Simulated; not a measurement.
The cost of calculations on CH2B2ClF2

CH2B2ClF2 (SMILES FB(F)[CH]BCl) has 8 atoms, and is taken here as neutral and with spin multiplicity 2. A run at the MP2/def2-TZVPP level (225 basis functions) took 5.7 s, on 2 threads of an Intel Xeon Platinum 8488C (Sapphire Rapids).

Neighbour distances include: B–Cl 1.75 Å, B–F 1.32 Å, B–C 1.54 to 1.55 Å, C–H 1.10 Å. Single points, computed with an electronic-structure code. Settings: unrestricted. Hardware for each run: 2 threads of an Intel Xeon Platinum 8488C (Sapphire Rapids).

Method   Basis                       Energy (hartree)  Correlation energy (hartree)  Dipole (D)  Wall time  Notes
PBE0     def2-TZVPD (255 functions)  −748.68971        –                             0.74        9.9 s      also forces
MP2      def2-TZVPP (225 functions)  −748.06270        −0.99936                      –           5.7 s      10 frozen orbitals
CCSD(T)  def2-SVP (98 functions)     −747.38015        −0.82169                      –           19 s       10 frozen orbitals

No ratio to PBE0/def2-TZVPD is drawn for MP2/def2-TZVPP or CCSD(T)/def2-SVP, since the runs differ in settings.

Another geometry was used too. Neighbour distances include: B–Cl 1.71 Å, B–F 1.32 Å, B–C 1.52 to 1.54 Å, C–H 1.08 Å. Single point, run with an electronic-structure code. Settings: def2-SVP (98 functions); unrestricted; no search from other starts. r²SCAN-D4 took 2.0 s on 2 threads of an Intel Xeon Platinum 8488C (Sapphire Rapids). Result: energy −748.48053 hartree.

The MP2/def2-TZVPP run was launched with:
    dft run input.yaml --threads 2 --pin off --max-ram 4350MiB --events-out events.jsonl --progress --plain --runs-dir runs

Times are wall-clock times, each measured once on a shared host, where other jobs can slow it. The times of the program are those of a development build of December 2026. Unless noted, its times include a search for a lower state from other starts. The results hold for the settings shown, and need not be converged.
